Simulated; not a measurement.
# How long does CCSD(T) take for CH9AlSiSn?

CH9AlSiSn (SMILES [CH3][AlH][SnH2][SiH3]) has 13 atoms, and is taken here as neutral and with spin multiplicity 1. A run at the CCSD(T)/def2-TZVPP level (291 basis functions) took 5.9 min, on 4 threads of an Arm Neoverse V1. Every run below took under ten minutes.

Neighbour distances include: Sn–Si 2.57 Å, Al–Sn 2.66 Å, Al–C 1.95 Å, Sn–H 1.72 Å. Single points, run with an electronic-structure code. Settings: core potential. Each one ran with 4 threads of an Arm Neoverse V1.

| Method | Basis | Energy (hartree) | Correlation energy (hartree) | HOMO–LUMO gap (eV) | Dipole (D) | Wall time | Notes |
| --- | --- | --- | --- | --- | --- | --- | --- |
| PBE-D4 | def2-TZVPP (291 functions) | −789.40678 | – | 3.42 | 1.47 | 3.4 s | also forces |
| r²SCAN-D4 | def2-TZVPP (291 functions) | −789.76250 | – | 3.88 | 1.49 | 6.5 s | also forces |
| B3LYP-D4 | def2-TZVPP (291 functions) | −789.90943 | – | 4.75 | 1.48 | 8.0 s | also forces |
| PBE0-D4 | def2-TZVPP (291 functions) | −789.48480 | – | 5.13 | – | 4.6 s |  |
| ωB97X-V | def2-TZVPP (291 functions) | −789.64915 | – | 9.10 | – | 12 s |  |
| B2PLYP | def2-TZVPP (291 functions) | −789.26504 | – | – | – | 8.5 s | 15 frozen orbitals |
| MP2 | def2-QZVPP (549 functions) | −788.31910 | −0.96518 | – | – | 43 s | 15 frozen orbitals |
| CCSD(T) | def2-TZVPP (291 functions) | −788.14138 | −0.80689 | – | – | 5.9 min | 15 frozen orbitals |

At the same numerical settings on the same kind of machine, r²SCAN-D4/def2-TZVPP took about 1.9 times as long as PBE-D4/def2-TZVPP, and B3LYP-D4/def2-TZVPP about 2.3 times. No ratio to PBE-D4/def2-TZVPP is drawn for the other higher levels, since the runs differ in settings.

The CCSD(T)/def2-TZVPP run was launched with `dft run in.yaml --threads 4 --pin off --events-out ev --progress --plain --max-ram 10444MiB`.

Times are wall-clock times, each measured once on a host shared with other jobs, which makes it rough. The program was a development build of December 2026, and later builds may differ in speed. Unless noted, its times include a search for a lower state from other starts. The results hold for the settings shown, and need not be converged.
